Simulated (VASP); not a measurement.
# Be3ZnTe4: results and run times by method

The system is a crystal of composition Be3ZnTe4. A run at the r²SCAN level (8 atoms, 6×6×6 k mesh) finished in 1.9 min in VASP, with 8 MPI ranks on an Intel Xeon 6975P-C (Granite Rapids). Every run below took under five minutes.

Cell: 8 atoms, space group I-42m, edges of 7.091 Å, angles of 131.7°, 131.7° and 70.7°, 24.33 Å³ per atom. Single points with forces and stress, run with VASP 6.6.1. Settings: plane waves to 520 eV with PAW (Be, Te, Zn); a 6×6×6 k mesh; no spin polarisation. Hardware for each run: 8 MPI ranks on an Intel Xeon 6975P-C (Granite Rapids).

| Method | Gap (eV) | Pressure (GPa) | Largest force (eV/Å) | Wall time | Notes |
| --- | --- | --- | --- | --- | --- |
| PBE | 2.01 | 0.0 | 0.003 | 89 s | also bands on a path |
| r²SCAN | 2.34 | −0.6 | 0.136 | 1.9 min |  |

No ratio is drawn from the two times, since the runs differ in settings. From PBE to r²SCAN the gap goes from 2.01 to 2.34 eV.

The r²SCAN run was launched with `mpirun -np 8 vasp_std > vasp.out`.

Each time is the wall time of a single run on a host shared with other jobs, which makes it rough. Gaps are read on the k mesh, which can miss the band edges. The results hold for the settings shown, and need not be converged.
